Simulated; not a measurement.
# VPdCl4: results and run times by method

The system is a crystal of composition VPdCl4. A run at the r²SCAN level (6 atoms, 8×8×8 k mesh) needed 5.6 min, on 1 thread of an Arm Neoverse V1. Every run below took under ten minutes.

Cell: 6 atoms, space group I-42m, edges of 7.007 Å, angles of 133.2°, 133.2° and 68.4°, 29.94 Å³ per atom. Single points with forces, stress and populations, run with an electronic-structure code. Settings: an 8×8×8 k mesh; spin-polarised. Each one ran with 1 thread of an Arm Neoverse V1.

| Method | Basis | Gap (eV) | Pressure (GPa) | Largest force (eV/Å) | Net moment (μB) | Wall time | Notes |
| --- | --- | --- | --- | --- | --- | --- | --- |
| PBE | PAW, 420 eV | none | 0.0 | 0.003 | 1.00 | 6.4 min | started from an earlier run; also bands on a path, DOS and Bader charges |
| r²SCAN | PAW, 500 eV | none | 0.4 | 0.252 | 1.00 | 5.6 min |  |

No ratio is drawn from the two times, since the runs differ in settings.

The r²SCAN run was launched with `dft run input.yaml --threads 1 --pin off --max-ram 2560MiB --backend cpu --events-out ev --progress --plain --runs-dir out`.

Each time is the wall time of a single run on a shared host, where other jobs can slow it. The program was a development build of December 2026, and later builds may differ in speed. With spin, its times can include a search for a lower state. Some runs may not have reached the lowest state. Results belong to these settings; their convergence is not shown here.
